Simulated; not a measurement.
Timings for RuF6: PBE, PBE0 and more

RuF6 has 7 atoms, and is taken here with a charge of −1 and with spin multiplicity 4, which need not be its ground state. A run at the PBE0-D4/def2-TZVPD level (280 basis functions) finished in 12 s, on 4 threads of an Arm Neoverse V1. Every run below took under a minute.

Neighbour distances: Ru–F 1.84 Å. Single points, run with an electronic-structure code. Settings: def2-TZVPD (280 functions); unrestricted; no search from other starts; core potential. Each run used 4 threads of an Arm Neoverse V1.

Method     Energy (hartree)  Wall time  Notes
PBE-D4     −693.94707        6.0 s      started from an earlier run
r²SCAN-D4  −694.28231        13 s       started from an earlier run
PBE0-D4    −693.85358        12 s

No ratio to PBE-D4 is drawn for r²SCAN-D4 or PBE0-D4, because of different settings or a start from an earlier run.

The PBE0-D4 run was launched with:
    dft run in.yaml --threads 4 --pin off --events-out ev --progress --plain --max-ram 4787MiB

Times are wall-clock times, each measured once on a shared host, where other jobs can slow it. The times of the program are those of a development build of December 2026. Results belong to these settings; their convergence is not shown here.
